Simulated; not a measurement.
# Timings for BNH3SF: r²SCAN, CCSD(T) and more

BNH3SF (SMILES FBNS) has 7 atoms, and is taken here as neutral and with spin multiplicity 1. A run at the CCSD(T)/def2-TZVP level (148 basis functions) took 52 s, on 1 thread of an Arm Neoverse V1. Every run below took under a minute.

Neighbour distances include: N–S 1.74 Å, B–F 1.33 Å, B–N 1.38 Å, S–H 1.33 Å. Single points, computed with an electronic-structure code. Hardware for each run: 1 thread of an Arm Neoverse V1.
- r²SCAN-D4 (def2-SVP, 75 functions; no search from other starts): 1.9 s; energy −579.12705 hartree
- HF (STO-3G, 27 functions): 0.16 s; energy −571.14504 hartree

No ratio is drawn from the two times, since the runs differ in settings.

Another geometry was used too. Neighbour distances include: N–S 1.70 Å, B–F 1.33 Å, B–N 1.41 Å, S–H 1.36 Å. Single point, computed with an electronic-structure code. Settings: def2-TZVP (148 functions). CCSD(T) (8 frozen orbitals) took 52 s on 1 thread of an Arm Neoverse V1. Result: energy −578.80228 hartree, correlation energy −0.77960 hartree.

The CCSD(T)/def2-TZVP run was launched with `dft run input.yaml --threads 1 --pin off --max-ram 2610MiB --events-out events.jsonl --progress --plain --runs-dir runs`.

Each time is the wall time of a single run on a shared host, where other jobs can slow it. The program was a development build of December 2026, and later builds may differ in speed. Unless noted, its times include a search for a lower state from other starts. Results belong to these settings; their convergence is not shown here.
